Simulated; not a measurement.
What PBE0 and B3LYP cost for ZnNH4OF

ZnNH4OF has 8 atoms, and is taken here as neutral and with spin multiplicity 1. A geometry optimisation at the B3LYP-D4/def2-SVP level (93 basis functions) finished in 38 s, on 2 threads of an Intel Xeon Gold 6455B (Sapphire Rapids). Every run below took under a minute.

Neighbour distances at the start include: Zn–O 1.78 Å, Zn–N 1.90 Å, F–H 0.92 Å, O–H 0.97 Å. No bond of normal length joins ZnNH3O and HF, which come within 2.31 Å. Geometry optimisation, computed with an electronic-structure code. Settings: def2-SVP (93 functions); unrestricted. B3LYP-D4 took 38 s on 2 threads of an Intel Xeon Gold 6455B (Sapphire Rapids). Result: energy −2011.29908 hartree, dipole 3.67 D.

Neighbour distances at the start include: Zn–O 1.77 Å, Zn–N 1.90 Å, F–H 0.91 Å, O–H 0.96 Å. No bond of normal length joins ZnNH3O and HF, which come within 2.30 Å. Geometry optimisation, run with an electronic-structure code. Settings: def2-SVP (93 functions). PBE0 took 15 s on 2 threads of an AMD EPYC 9R45 (Zen 5). Result: energy −2010.75743 hartree, dipole 3.72 D.

The B3LYP-D4 run was launched with:
    dft run input.yaml --threads 2 --pin off --max-ram 3072MiB --backend cpu --events-out ev --progress --plain --runs-dir out

Times are wall-clock times, each measured once on a host shared with other jobs, which makes it rough. The program was a development build of December 2026, and later builds may differ in speed. Unless noted, its times include a search for a lower state from other starts. Results belong to these settings; their convergence is not shown here.
